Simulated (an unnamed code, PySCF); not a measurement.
# SnH4: results and run times by method

SnH4 has 5 atoms, and is taken here as neutral and with spin multiplicity 1. A run at the MP2/def2-QZVPP level (202 basis functions) needed 4.8 s in PySCF, on 1 thread of an Intel Xeon at 2.3 GHz.

Neighbour distances at the start: Sn–H 1.78 Å, H–H 0.71 Å. No bond of normal length joins SnH2 and H2, which come within 2.95 Å. Geometry optimisation, computed with the unnamed code. Settings: def2-TZVP (74 functions); core potential; PBE0-D4. Result: energy −216.62797 hartree, dipole 0.64 D.

Another geometry was used too. Neighbour distances: Sn–H 1.77 Å, H–H 0.77 Å. No bond of normal length joins SnH2 and H2, which come within 2.33 Å. Single point, run with PySCF 2.14.0. Settings: def2-QZVPP (202 functions); density fitting; core potential. MP2 (4 frozen orbitals) took 4.8 s on 1 thread of an Intel Xeon at 2.3 GHz. Result: energy −216.17867 hartree, correlation energy −0.56940 hartree.

A busy host probably lengthened the run of MP2.

The MP2/def2-QZVPP run was launched with `python input.py`.

Each time is the wall time of a single run on a host shared with other jobs, which makes it rough. The unnamed code was a development build of December 2026. Results belong to these settings; their convergence is not shown here.
